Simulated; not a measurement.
Timings for BSBr: PBE, CCSD(T) and more

BSBr has 3 atoms, and is taken here with a charge of +1 and with spin multiplicity 2. A run at the CCSD(T)/def2-QZVPP level (201 basis functions) finished in 3.3 min, on 2 threads of an Intel Xeon at 2.5 GHz (Skylake/Cascade Lake). Every run below took under five minutes.

Neighbour distances: B–Br 1.77 Å, B–S 1.69 Å. Single points, computed with an electronic-structure code. Settings: unrestricted. Each run used 2 threads of an Intel Xeon at 2.5 GHz (Skylake/Cascade Lake).

Method     Basis                       Energy (hartree)  Correlation energy (hartree)  Wall time  Notes
LDA        def2-TZVPP                  −2991.68778       –                             11 s
PBE-D4     def2-TZVPP                  −2996.30641       –                             6.8 s
r²SCAN-D4  def2-TZVPP                  −2996.83917       –                             13 s
B3LYP-D4   def2-TZVPP                  −2996.94685       –                             6.3 s
PBE0-D4    def2-SVP (64 functions)     −2995.95027       –                             6.0 s
ωB97M-V    def2-TZVPP                  −2996.72186       –                             18 s
B2PLYP     def2-TZVPP                  −2996.36414       –                             9.3 s      15 frozen orbitals
CCSD(T)    def2-TZVPP                  −2994.90458       −0.53426                      40 s       15 frozen orbitals
CCSD(T)    def2-QZVPP (201 functions)  −2995.27857       −0.84734                      3.3 min    15 frozen orbitals

No ratio to PBE-D4/def2-TZVPP is drawn for the higher levels, because of different settings or searches for a lower state.

The CCSD(T)/def2-QZVPP run was launched with:
    dft run input.yaml --threads 2 --pin off --max-ram 5120MiB --backend cpu --events-out ev --progress --plain --runs-dir out

Times are wall-clock times, each measured once on a shared host, where other jobs can slow it. The times of the program are those of a development build of December 2026. Unless noted, its times include a search for a lower state from other starts. Results belong to these settings; their convergence is not shown here.
